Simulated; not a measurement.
What HF and r²SCAN cost for BPNH2F3

BPNH2F3 has 8 atoms, and is taken here as neutral and with spin multiplicity 1. A run at the r²SCAN-D4/def2-SVP level (98 basis functions) needed 1.4 s, on 1 thread of an Intel Xeon 6975P-C (Granite Rapids). Every run below took under ten seconds.

Neighbour distances: P–F 1.62 Å, P–N 1.65 Å, B–F 1.27 Å, B–N 1.26 Å. No bond of normal length joins BPNF3, H and H, which come within 0.78 Å. Single points, run with an electronic-structure code. Hardware for each run: 1 thread of an Intel Xeon 6975P-C (Granite Rapids).

Method     Basis                    Energy (hartree)  HOMO–LUMO gap (eV)  Wall time  Notes
r²SCAN-D4  def2-SVP (98 functions)  −721.17704        5.86                1.4 s      no search from other starts
HF         STO-3G (36 functions)    −710.32394        –                   0.16 s

No cost ratio is given, since the runs differ in settings.

The r²SCAN-D4/def2-SVP run was launched with:
    dft run input.yaml --threads 1 --pin off --max-ram 2610MiB --events-out events.jsonl --progress --plain --runs-dir runs

Times are wall-clock times, each measured once on a host shared with other jobs, which makes it rough. The program was a development build of December 2026, and later builds may differ in speed. Unless noted, its times include a search for a lower state from other starts. The results hold for the settings shown, and need not be converged.
